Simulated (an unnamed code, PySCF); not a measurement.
How long does CCSD(T) take for InH2SCl3?

InH2SCl3 (SMILES [SH2+][In-]([Cl])([Cl])[Cl]) has 7 atoms, and is taken here as neutral and with spin multiplicity 1. A run at the CCSD(T)/def2-TZVPP level (246 basis functions) took 5.4 min in the unnamed code, on 4 threads of an Intel Xeon at 2.5 GHz. Every run below took under ten minutes.

Neighbour distances: In–Cl 2.31 to 2.33 Å, In–S 2.73 Å, S–H 1.35 Å. Single points, run with the unnamed code. Settings: core potential. Each one ran with 4 threads of an Intel Xeon at 2.5 GHz.

Method     Basis                       Energy (hartree)  Correlation energy (hartree)  HOMO–LUMO gap (eV)  Dipole (D)  Wall time  Notes
LDA        def2-TZVPP (246 functions)  −1964.19672       –                             4.35                –           8.0 s
revPBE-D4  def2-TZVPP (246 functions)  −1970.09594       –                             4.58                –           9.1 s
B97M-V     def2-TZVPP (246 functions)  −1969.90703       –                             5.24                –           25 s
r²SCAN-D4  def2-TZVPP (246 functions)  −1970.31824       –                             5.11                4.54        17 s       also forces
HSE06-D4   def2-TZVPP (246 functions)  −1969.74259       –                             6.07                –           15 s
PBE0-D4    def2-TZVPP (246 functions)  −1969.77470       –                             6.84                –           15 s
ωB97X-V    def2-TZVPP (246 functions)  −1970.07598       –                             11.40               –           25 s
B2PLYP     def2-TZVPP (246 functions)  −1969.62841       –                             –                   –           21 s       24 frozen orbitals
MP2        def2-SVPD (156 functions)   −1966.78741       −0.73624                      –                   –           9.6 s      no frozen orbitals
RPA@PBE    def2-TZVPP (246 functions)  −1968.20913       −1.64025                      –                   –           14 s       24 frozen orbitals
CCSD(T)    def2-TZVPP (246 functions)  −1967.77686       −1.13297                      –                   –           5.4 min    24 frozen orbitals

On like hardware and at like settings, B2PLYP/def2-TZVPP took about 0.84 times as long as B97M-V/def2-TZVPP, RPA@PBE/def2-TZVPP about 0.55 times and CCSD(T)/def2-TZVPP about 13 times. A ratio under one can come from fewer iterations or a quieter host. No ratio to B97M-V/def2-TZVPP is drawn for MP2/def2-SVPD, since the runs differ in settings.

Neighbour distances: In–Cl 2.31 to 2.33 Å, In–S 2.73 Å, S–H 1.35 Å. Single points, computed with PySCF 2.14.0. Settings: density fitting; core potential. Hardware for each run: 2 threads of an AMD EPYC 7R43 (Zen 3).

Method     Basis                       Energy (hartree)  Correlation energy (hartree)  HOMO–LUMO gap (eV)  Dipole (D)  Notes
PBE-D4     def2-TZVPP (246 functions)  −1969.62937       –                             4.52                4.42
r²SCAN-D4  def2-TZVPP (246 functions)  −1970.31853       –                             5.11                4.53
ωB97M-V    def2-TZVPP (246 functions)  −1970.21855       –                             11.12               4.46
B2PLYP     def2-TZVPP (246 functions)  −1969.62837       –                             –                   –           24 frozen orbitals
MP2        def2-TZVPP (246 functions)  −1967.67395       −1.03018                      –                   –           24 frozen orbitals
CCSD(T)    def2-SVP (108 functions)    −1966.71769       −0.69238                      –                   –           24 frozen orbitals

The CCSD(T)/def2-TZVPP run was launched with:
    dft run in.yaml --threads 4 --pin off --events-out ev --progress --plain --max-ram 10444MiB

Each time is the wall time of a single run on a host shared with other jobs, which makes it rough. The unnamed code was a development build of December 2026, and later builds may differ in speed. Unless noted, its times include a search for a lower state from other starts. The results hold for the settings shown, and need not be converged.
